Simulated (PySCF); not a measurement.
# C5H10O2S at 3 levels of theory: results, times and hardware

C5H10O2S (SMILES CCC1CCS1(=O)=O) has 18 atoms, and is taken here as neutral and with spin multiplicity 1. An NMR calculation at the PBE0/pcSseg-1 level (193 basis functions) finished in 37 s in PySCF, on 1 thread of an Arm Neoverse V1. Every run below took under a minute.

Neighbour distances: S–O 1.44 Å, C–S 1.84 Å, C–C 1.51 to 1.53 Å, C–H 1.08 to 1.09 Å. NMR calculations, run with PySCF 2.14.0 (with in-house routines). Settings: density fitting. Each one ran with 1 thread of an Arm Neoverse V1.

| Method | Basis | Mean C shielding (ppm) | Mean H shielding (ppm) | HOMO–LUMO gap (eV) | Wall time | Notes |
| --- | --- | --- | --- | --- | --- | --- |
| PW91 | 3-21G (96 functions) | 165.3 | 30.90 | 6.62 | 17 s | also field gradients |
| HSE06 | pcSseg-0 (96 functions) | 147.6 | 30.66 | 8.36 | 15 s | continuum solvent, acetone |
| PBE0 | pcSseg-1 (193 functions) | 143.2 | 29.47 | 8.93 | 37 s | also field gradients and fields on a grid |

No ratio to PW91/3-21G is drawn for HSE06/pcSseg-0 or PBE0/pcSseg-1, since the runs differ in settings.

Each time is the wall time of a single run on a host shared with other jobs, which makes it rough. Results belong to these settings; their convergence is not shown here.
